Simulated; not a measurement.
# The cost of calculations on C2H6FNSi2

C2H6FNSi2 (SMILES N#CC[SiH2][SiH2]F) has 12 atoms, and is taken here as neutral and with spin multiplicity 1. A run at the CCSD(T)/def2-SVP level (122 basis functions) finished in 20 s, on 2 threads of an Intel Xeon at 2.7 GHz.

Neighbour distances include: Si–Si 2.35 Å, Si–F 1.65 Å, Si–C 1.93 Å, C–N 1.17 Å. Single points, computed with an electronic-structure code. Each run used 2 threads of an Intel Xeon at 2.7 GHz.
- MP2 (def2-TZVPP, 292 functions; 14 frozen orbitals): 14 s; energy −812.15588 hartree, correlation energy −1.00373 hartree
- CCSD(T) (def2-SVP, 122 functions; 14 frozen orbitals): 20 s; energy −811.54151 hartree, correlation energy −0.87996 hartree

No cost ratio is given, since the runs differ in settings.

Another geometry was used too. Neighbour distances include: Si–Si 2.31 Å, Si–F 1.62 Å, Si–C 1.93 Å, C–N 1.15 Å. Single point, computed with an electronic-structure code. Settings: def2-SVP (122 functions); no search from other starts. r²SCAN-D4 took 2.4 s on 2 threads of an Intel Xeon at 2.7 GHz. Result: energy −812.89387 hartree.

The CCSD(T)/def2-SVP run was launched with `dft run input.yaml --threads 2 --pin off --max-ram 4350MiB --events-out events.jsonl --progress --plain --runs-dir runs`.

Each time is the wall time of a single run on a shared host, where other jobs can slow it. The times of the program are those of a development build of December 2026. Unless noted, its times include a search for a lower state from other starts. Results belong to these settings; their convergence is not shown here.
